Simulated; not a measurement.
# CInOSi: results and run times by method

CInOSi (SMILES [O-][Si]1=[C-][In+]1) has 4 atoms, and is taken here with a charge of −1 and with spin multiplicity 1. A run at the r²SCAN-D4/def2-SVPD level (99 basis functions) needed 6.3 s, on 1 thread of an AMD EPYC (Zen 3). Every run below took under ten seconds.

Neighbour distances: In–Si 3.05 Å, In–C 2.18 Å, Si–O 1.54 Å, Si–C 1.74 Å. Single points, run with an electronic-structure code. Hardware for each run: 1 thread of an AMD EPYC (Zen 3).
- r²SCAN-D4 (def2-SVPD, 99 functions; no search from other starts; core potential): 6.3 s; energy −592.76743 hartree, HOMO–LUMO gap 2.54 eV
- HF (STO-3G, 46 functions): 2.5 s; energy −6079.30574 hartree

No ratio is drawn from the two times, since the runs differ in settings.

The r²SCAN-D4/def2-SVPD run was launched with `dft run input.yaml --threads 1 --pin off --max-ram 2610MiB --events-out events.jsonl --progress --plain --runs-dir runs`.

Each time is the wall time of a single run on a shared host, where other jobs can slow it. The times of the program are those of a development build of December 2026. Unless noted, its times include a search for a lower state from other starts. Results belong to these settings; their convergence is not shown here.
